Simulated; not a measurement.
# How long does HSE06 take for C192As?

The system is a slab of composition C192As. A run at the HSE06 level (193 atoms, 1×1×1 k mesh) took 3.0 min, on one NVIDIA H100 GPU and 11 threads of an AMD EPYC 7R13 (Zen 3). Every run below took under five minutes.

Cell: 193 atoms, edges of 10.052, 10.052 and 23.773 Å, angles of 90°. Single points with forces, populations and analysis of states, run with an electronic-structure code. Settings: a 1×1×1 k mesh; spin-polarised. Each run used one NVIDIA H100 GPU and 11 threads of an AMD EPYC 7R13 (Zen 3).
- r²SCAN (plane waves to 500 eV with PAW): 75 s; gap 1.61 eV, largest force 0.343 eV/Å, net moment 1.00 μB
- HSE06 (plane waves to 420 eV with PAW; also fields on a grid): 3.0 min; largest force 0.548 eV/Å

No cost ratio is given, since the runs differ in settings. At one k point in this cell, the results of HSE06 may be off.

The HSE06 run was launched with `dft run in.yaml --threads 11 --pin off --max-ram 161500MiB --runs-dir r --events-out ev --progress --plain --backend cuda --devices 0, --max-vram 75GiB`.

Times are wall-clock times, each measured once on a host shared with other jobs, which makes it rough. Other jobs may have used the GPU too. The times of the program are those of a development build of December 2026. With spin, its times can include a search for a lower state. Gaps lie between the cell's highest filled and lowest empty level on the k mesh. The results hold for the settings shown, and need not be converged.
